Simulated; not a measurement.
# AlSiNH3: results and run times by method

AlSiNH3 has 6 atoms, and is taken here as neutral and with spin multiplicity 2. A run at the CCSD(T)/def2-TZVPP level (157 basis functions) finished in 36 s, on 2 threads of an Arm Neoverse V2. Every run below took under a minute.

Neighbour distances: Si–N 1.58 Å, Al–N 1.77 Å, Si–H 1.52 Å, Al–H 1.58 Å. Single points, run with an electronic-structure code. Settings: def2-TZVPP (157 functions); unrestricted. Each run used 2 threads of an Arm Neoverse V2.
- PBE-D4: 2.1 s; energy −588.11997 hartree
- r²SCAN-D4: 6.0 s; energy −588.38739 hartree
- B3LYP-D4: 3.0 s; energy −588.52729 hartree
- PBE0-D4: 3.1 s; energy −588.16643 hartree
- ωB97M-V: 11 s; energy −588.40811 hartree
- CCSD(T) (11 frozen orbitals): 36 s; energy −587.47733 hartree, correlation energy −0.42744 hartree

No ratio to PBE-D4 is drawn for the higher levels, because of different settings or searches for a lower state.

The CCSD(T) run was launched with `dft run in.yaml --threads 2 --pin off --events-out ev --progress --plain --max-ram 4352MiB`.

Times are wall-clock times, each measured once on a host shared with other jobs, which makes it rough. The times of the program are those of a development build of December 2026. Unless noted, its times include a search for a lower state from other starts. Results belong to these settings; their convergence is not shown here.
